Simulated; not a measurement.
# Timings for C3H11GaOSi: r²SCAN, CCSD(T) and more

C3H11GaOSi (SMILES C[O][Ga]([CH3])[CH2][SiH3]) has 17 atoms, and is taken here as neutral and with spin multiplicity 1. A run at the CCSD(T)/def2-SVP level (161 basis functions) finished in 33 s, on 2 threads of an AMD EPYC 9R45 (Zen 5). Every run below took under a minute.

Neighbour distances include: Ga–O 1.79 Å, Ga–C 1.95 to 1.97 Å, Si–C 1.88 Å, C–O 1.39 Å. Single points, run with an electronic-structure code. Hardware for each run: 2 threads of an AMD EPYC 9R45 (Zen 5).

| Method | Basis | Energy (hartree) | Correlation energy (hartree) | Wall time | Notes |
| --- | --- | --- | --- | --- | --- |
| MP2 | def2-TZVPP (368 functions) | −2408.29764 | −1.13106 | 9.0 s | 18 frozen orbitals |
| CCSD(T) | def2-SVP (161 functions) | −2407.62017 | −1.02861 | 33 s | 18 frozen orbitals |

No ratio is drawn from the two times, since the runs differ in settings.

Another geometry was used too. Neighbour distances include: Ga–O 1.74 Å, Ga–C 2.04 to 2.05 Å, Si–C 1.90 Å, C–O 1.41 Å. Single point, computed with an electronic-structure code. Settings: def2-SVP (161 functions); no search from other starts. r²SCAN-D4 took 1.8 s on 2 threads of an AMD EPYC 9R45 (Zen 5). Result: energy −2409.88652 hartree, HOMO–LUMO gap 4.91 eV.

The CCSD(T)/def2-SVP run was launched with `dft run input.yaml --threads 2 --pin off --max-ram 5220MiB --events-out events.jsonl --progress --plain --runs-dir runs`.

Times are wall-clock times, each measured once on a host shared with other jobs, which makes it rough. The program was a development build of December 2026, and later builds may differ in speed. Unless noted, its times include a search for a lower state from other starts. The results hold for the settings shown, and need not be converged.
